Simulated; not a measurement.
How long does CCSD(T) take for WHOCl2F3?

WHOCl2F3 has 8 atoms, and is taken here as neutral and with spin multiplicity 1. A run at the CCSD(T)/def2-SVP level (129 basis functions) needed 38 s, on 2 threads of an Intel Xeon Platinum 8488C (Sapphire Rapids). Every run below took under a minute.

Neighbour distances: W–Cl 2.28 to 2.34 Å, W–F 1.86 to 2.46 Å, W–O 1.67 Å, F–H 0.94 Å. Single points, run with an electronic-structure code. Settings: core potential. Hardware for each run: 2 threads of an Intel Xeon Platinum 8488C (Sapphire Rapids).

Method   Basis                       Energy (hartree)  Correlation energy (hartree)  HOMO–LUMO gap (eV)  Dipole (D)  Wall time  Notes
PBE0     def2-SVPD (189 functions)   −1361.88092       –                             5.36                1.90        7.8 s      also forces
MP2      def2-TZVPP (278 functions)  −1361.47837       −1.91174                      –                   –           11 s       14 frozen orbitals
CCSD(T)  def2-SVP (129 functions)    −1360.17870       −1.44495                      –                   –           38 s       14 frozen orbitals

No ratio to PBE0/def2-SVPD is drawn for MP2/def2-TZVPP or CCSD(T)/def2-SVP, since the runs differ in settings.

The CCSD(T)/def2-SVP run was launched with:
    dft run input.yaml --threads 2 --pin off --max-ram 6090MiB --events-out events.jsonl --progress --plain --runs-dir runs

Times are wall-clock times, each measured once on a shared host, where other jobs can slow it. The times of the program are those of a development build of December 2026. Unless noted, its times include a search for a lower state from other starts. The results hold for the settings shown, and need not be converged.
